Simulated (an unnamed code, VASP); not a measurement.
# YSb at 3 levels of theory: results, times and hardware

The system is a crystal of composition YSb. A run at the HSE06 level (4 atoms, 6×6×4 k mesh) finished in 84 s in the unnamed code, on 2 threads of an Arm Neoverse V2.

Cell: 4 atoms, space group P6_3/mmc, edges of 4.433, 4.433 and 6.999 Å, angles of 90°, 90° and 120°, 29.77 Å³ per atom. Single points with forces, stress, populations and fields on a grid, computed with the unnamed code. Settings: no spin polarisation. Each run used 2 threads of an Arm Neoverse V2.

| Method | Basis | k mesh | Gap (eV) | Pressure (GPa) | Wall time | Notes |
| --- | --- | --- | --- | --- | --- | --- |
| PBE | PAW, 420 eV | 8×8×6 | none | 0.0 | 34 s | also bands on a path, DOS and Bader charges |
| r²SCAN | PAW, 500 eV | 8×8×6 | none | 0.0 | 12 s |  |
| HSE06 | PAW, 420 eV | 6×6×4 | none | −0.7 | 84 s |  |

No ratio to PBE is drawn for r²SCAN or HSE06, since the runs differ in settings.

Starting cell: 4 atoms, space group P6_3/mmc, edges of 4.364, 4.364 and 7.479 Å, angles of 90°, 90° and 120°, 30.84 Å³ per atom. Relaxation of cell and atoms, computed with VASP 6.6.1. Settings: plane waves to 550 eV with PAW (Sb, Y_sv); a 6×6×4 k mesh; no spin polarisation; r²SCAN. Result: relaxed volume 30.89 Å³/atom, no gap.

The HSE06 run was launched with `dft run input.yaml --threads 2 --pin off --max-ram 2662MiB --backend cpu --events-out ev --progress --plain --runs-dir out`.

Times are wall-clock times, each measured once on a shared host, where other jobs can slow it. The unnamed code was a development build of December 2026, and later builds may differ in speed. The results hold for the settings shown, and need not be converged.
